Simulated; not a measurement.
# The cost of calculations on MgCd3Se4

The system is a crystal of composition MgCd3Se4. A run at the r²SCAN level (8 atoms, 4×4×4 k mesh) needed 11 s, on 2 threads of an Arm Neoverse V1. Every run below took under a minute.

Cell: 8 atoms, space group Pm-3m, edges of 5.645 Å, angles of 90°, 22.48 Å³ per atom. Single points with forces and stress, run with an electronic-structure code. Settings: a 4×4×4 k mesh; no spin polarisation. Each one ran with 2 threads of an Arm Neoverse V1.

| Method | Basis | Gap (eV) | Pressure (GPa) | Wall time | Notes |
| --- | --- | --- | --- | --- | --- |
| PBE | PAW, 420 eV | none | 1.6 | 5.7 s | also bands on a path |
| r²SCAN | PAW, 500 eV | 0.04 | 0.0 | 11 s |  |

No cost ratio is given, since the runs differ in settings.

The r²SCAN run was launched with `dft run input.yaml --threads 2 --pin off --max-ram 3686MiB --backend cpu --events-out ev --progress --plain --runs-dir out`.

Each time is the wall time of a single run on a host shared with other jobs, which makes it rough. The times of the program are those of a development build of December 2026. Gaps are read on the k mesh, which can miss the band edges. The results hold for the settings shown, and need not be converged.
